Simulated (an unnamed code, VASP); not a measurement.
# Timings for MgSi64: PBE, HSE06 and more

The system is a supercell of composition MgSi64 with a charge of +2 per cell. A run at the HSE06 level (65 atoms, 1×1×1 shifted k mesh) needed 26 s in the unnamed code, on one NVIDIA H100 GPU and 2 threads of an AMD EPYC 7R13 (Zen 3).

Cell: 65 atoms, edges of 10.866 Å, angles of 90°, 19.74 Å³ per atom. Single points with forces, populations and analysis of states, computed with the unnamed code. Settings: a 1×1×1 shifted k mesh; no spin polarisation; symmetry off. Each run used one NVIDIA H100 GPU and 2 threads of an AMD EPYC 7R13 (Zen 3).

| Method | Basis | Gap (eV) | Largest force (eV/Å) | Wall time |
| --- | --- | --- | --- | --- |
| LDA | PAW, 420 eV | 0.93 | 0.075 | 2.8 s |
| PBE | PAW, 420 eV | 1.03 | 0.017 | 3.1 s |
| r²SCAN | PAW, 500 eV | 1.26 | 0.085 | 6.9 s |
| HSE06 | PAW, 420 eV | 1.66 | 0.112 | 26 s |
| PBE0 | PAW, 420 eV | 2.35 | 0.123 | 26 s |

No ratio to PBE is drawn for r²SCAN, HSE06 or PBE0, because of different settings or a GPU on a shared host. The gap is 0.63 eV wider with HSE06 than with PBE.

Cell: 65 atoms, edges of 10.866 Å, angles of 90°, 19.74 Å³ per atom. Its atoms' positions may differ from those above. Single points with forces and stress, computed with VASP 6.6.1. Settings: plane waves to 520 eV with PAW (Mg, Si); no spin polarisation.

| Method | k mesh | Largest force (eV/Å) | Hardware | Notes |
| --- | --- | --- | --- | --- |
| PBEsol | 1×1×1 shifted | 0.096 | 1 MPI rank, Intel Xeon Platinum 8259CL (Cascade Lake) | symmetry off; also fields on a grid |
| r²SCAN | 1×1×1 shifted | 0.191 | 1 MPI rank, virtual AMD Turin | symmetry off; also fields on a grid |
| HSE06 | 1×1×1 | 0.351 | 1 × NVIDIA H100 + 4 MPI ranks, AMD EPYC 7R13 (Zen 3) | PRECFOCK = Fast |

Starting cell: 65 atoms, edges of 10.866 Å, angles of 90°, 19.74 Å³ per atom. Its atoms' positions may differ from those above. Relaxation of the atoms, run with the unnamed code. Further output: populations and analysis of states. Settings: plane waves to 420 eV with PAW; a 1×1×1 shifted k mesh; no spin polarisation; symmetry off. HSE06 took 21 s on one NVIDIA GB300 GPU and 8 threads of an Arm Neoverse V2. Result: gap 1.66 eV.

The HSE06 (unnamed code, single point) run was launched with `dft run in.yaml --threads 2 --pin off --max-ram 20900MiB --runs-dir r --events-out ev --progress --plain --backend cuda --devices 0, --max-vram 18GiB`.

Times are wall-clock times, each measured once on a host shared with other jobs, which makes it rough. Other jobs may have used the GPU too. The times of the unnamed code are those of a development build of December 2026. Gaps lie between the cell's highest filled and lowest empty level on the k mesh. Results belong to these settings; their convergence is not shown here.
